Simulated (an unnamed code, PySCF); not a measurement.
# The cost of calculations on C3H10N

C3H10N has 14 atoms, and is taken here with a charge of +2 and with spin multiplicity 2. A run at the CCSD(T)/cc-pVDZ level (106 basis functions) took 4.3 min in the unnamed code, on 1 thread of an Intel Xeon 6975P-C (Granite Rapids).

Neighbour distances: C–N 1.49 Å, N–H 1.02 Å, C–H 1.09 Å. Single points, computed with the unnamed code. Settings: cc-pVDZ (106 functions); unrestricted. Each one ran with 1 thread of an Intel Xeon 6975P-C (Granite Rapids).

| Method | Energy (hartree) | Correlation energy (hartree) | Wall time | Notes |
| --- | --- | --- | --- | --- |
| BLYP | −174.07830 | – | 43 s |  |
| PBE | −173.93983 | – | 43 s |  |
| r²SCAN | −174.06935 | – | 1.8 min |  |
| HF | −172.97607 | – | 39 s |  |
| B3LYP | −174.17083 | – | 62 s |  |
| BHLYP | −174.03831 | – | 2.0 min |  |
| PBE0 | −173.95468 | – | 38 s |  |
| MP2 | −173.55847 | −0.58240 | 40 s | 4 frozen orbitals |
| CCSD(T) | −173.64352 | −0.66745 | 4.3 min | 4 frozen orbitals |

No ratio to PBE is drawn for the higher levels, because of different settings or searches for a lower state. MP2 gives 87 % of the correlation energy of CCSD(T). The T1 diagnostic reaches 0.068, so coupled cluster is less dependable here than usual.

The geometry is the same as above. Single points, computed with PySCF 2.14.0. Settings: cc-pVDZ (106 functions); unrestricted. Hardware for each run: 1 thread of an Intel Xeon Platinum 8259CL (Cascade Lake).

| Method | Energy (hartree) | Notes |
| --- | --- | --- |
| BLYP | −174.07830 |  |
| r²SCAN | −174.06924 |  |
| PBE0 | −173.94954 |  |
| B2PLYP | −173.94709 | 4 frozen orbitals |

The CCSD(T) run was launched with `dft run input.yaml --threads 1 --pin off --max-ram 2610MiB --events-out events.jsonl --progress --plain --runs-dir runs`.

Times are wall-clock times, each measured once on a shared host, where other jobs can slow it. The unnamed code was a development build of December 2026, and later builds may differ in speed. Unless noted, its times include a search for a lower state from other starts. Results belong to these settings; their convergence is not shown here.
